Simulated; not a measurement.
# How long does CCSD(T) take for CH3ClSi2?

CH3ClSi2 (SMILES [SiH3]C#[Si]Cl) has 7 atoms, and is taken here as neutral and with spin multiplicity 1. A run at the CCSD(T)/def2-TZVPP level (199 basis functions) finished in 32 s, on 2 threads of an Intel Xeon 6975P-C (Granite Rapids).

Neighbour distances: Si–Cl 2.02 Å, Si–C 1.65 to 1.83 Å, Si–H 1.49 Å. Single points, run with an electronic-structure code. Settings: def2-TZVPP (199 functions). Each run used 2 threads of an Intel Xeon 6975P-C (Granite Rapids).
- PBE-D4: 2.0 s; energy −1078.51889 hartree
- r²SCAN-D4: 3.5 s; energy −1078.94262 hartree
- B3LYP-D4: 3.2 s; energy −1079.11650 hartree
- PBE0-D4: 3.3 s; energy −1078.60321 hartree, HOMO–LUMO gap 3.24 eV
- ωB97M-V: 7.5 s; energy −1078.95984 hartree
- CCSD(T) (16 frozen orbitals): 32 s; energy −1077.58331 hartree, correlation energy −0.66362 hartree

On like hardware and at like settings, r²SCAN-D4 took about 1.7 times as long as PBE-D4, ωB97M-V about 3.7 times and CCSD(T) about 16 times.

The CCSD(T) run was launched with `dft run in.yaml --threads 2 --pin off --events-out ev --progress --plain --max-ram 4352MiB`.

Each time is the wall time of a single run on a host shared with other jobs, which makes it rough. The times of the program are those of a development build of December 2026. Unless noted, its times include a search for a lower state from other starts. The results hold for the settings shown, and need not be converged.
